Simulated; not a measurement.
# GeSbNHCl: results and run times by method

GeSbNHCl (SMILES [Cl][GeH]=[N+]=[Sb-]) has 5 atoms, and is taken here as neutral and with spin multiplicity 3, which need not be its ground state. A run at the r²SCAN-D4/def2-SVP level (95 basis functions) took 11 s, on 1 thread of an AMD EPYC 7R43 (Zen 3). Every run below took under a minute.

Neighbour distances: Sb–N 1.87 Å, Ge–Cl 2.17 Å, Ge–N 1.77 Å, Ge–H 1.58 Å. Single points, computed with an electronic-structure code. Settings: unrestricted. Each one ran with 1 thread of an AMD EPYC 7R43 (Zen 3).

| Method | Basis | Energy (hartree) | Wall time | Notes |
| --- | --- | --- | --- | --- |
| r²SCAN-D4 | def2-SVP (95 functions) | −2832.35381 | 11 s | no search from other starts; core potential |
| HF | STO-3G (60 functions) | −8812.04348 | 17 s |  |

No cost ratio is given, since the runs differ in settings. ⟨S²⟩ of the unrestricted determinant reaches 2.65, against 2.00 for a pure spin state.

The r²SCAN-D4/def2-SVP run was launched with `dft run input.yaml --threads 1 --pin off --max-ram 2610MiB --events-out events.jsonl --progress --plain --runs-dir runs`.

Each time is the wall time of a single run on a host shared with other jobs, which makes it rough. The times of the program are those of a development build of December 2026. Unless noted, its times include a search for a lower state from other starts. Results belong to these settings; their convergence is not shown here.
